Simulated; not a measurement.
# Timings for W3Se5: PBE, PBE0 and more

W3Se5 has 8 atoms, and is taken here as neutral and with spin multiplicity 1. A run at the PBE0-D4/def2-TZVP level (360 basis functions) needed 67 s, on 4 threads of an Arm Neoverse V1, building on an earlier run. Every run below took under five minutes.

Neighbour distances: W–W 2.38 to 2.53 Å, W–Se 2.29 to 2.54 Å. Single points, computed with an electronic-structure code. Settings: def2-TZVP (360 functions); no search from other starts; core potential; started from an earlier run. Each run used 4 threads of an Arm Neoverse V1.
- PBE-D4 (also forces): 24 s; energy −12207.85137 hartree, HOMO–LUMO gap 1.48 eV, dipole 1.98 D
- r²SCAN-D4: 48 s; energy −12209.53292 hartree, HOMO–LUMO gap 1.70 eV
- PBE0-D4: 67 s; energy −12208.02547 hartree, HOMO–LUMO gap 2.95 eV

No ratio to PBE-D4 is drawn for r²SCAN-D4 or PBE0-D4, since the runs differ in settings.

The PBE0-D4 run was launched with `dft run in.yaml --threads 4 --pin off --events-out ev --progress --plain --max-ram 6963MiB`.

Times are wall-clock times, each measured once on a host shared with other jobs, which makes it rough. The times of the program are those of a development build of December 2026. Results belong to these settings; their convergence is not shown here.
